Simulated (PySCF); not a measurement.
# What PBE and B3LYP cost for C4H12B2ClO

C4H12B2ClO has 20 atoms, and is taken here with a charge of −1 and with spin multiplicity 1. A run at the B3LYP-D3(BJ)/pcseg-1 level (176 basis functions) finished in 10 s in PySCF, on 1 thread of an Arm Neoverse V1. Every run below took under a minute.

Neighbour distances include: C–Cl 1.81 Å, C–O 1.38 Å, B–O 1.47 Å, C–C 1.52 to 1.53 Å. Single points, computed with PySCF 2.14.0 (with in-house routines). Settings: density fitting. Each one ran with 1 thread of an Arm Neoverse V1.

| Method | Basis | Energy (hartree) | HOMO–LUMO gap (eV) | Wall time |
| --- | --- | --- | --- | --- |
| PBE-D3(BJ) | def2-SV(P) (140 functions) | −743.90186 | 4.12 | 28 s |
| B3LYP-D3(BJ) | pcseg-1 (176 functions) | −744.84138 | 5.56 | 10 s |
| ωB97X-D3(BJ) | ma-def2-SVP (208 functions) | −744.68332 | 8.80 | 18 s |

No ratio to PBE-D3(BJ)/def2-SV(P) is drawn for B3LYP-D3(BJ)/pcseg-1 or ωB97X-D3(BJ)/ma-def2-SVP, since the runs differ in settings.

Each time is the wall time of a single run on a host shared with other jobs, which makes it rough. Results belong to these settings; their convergence is not shown here.
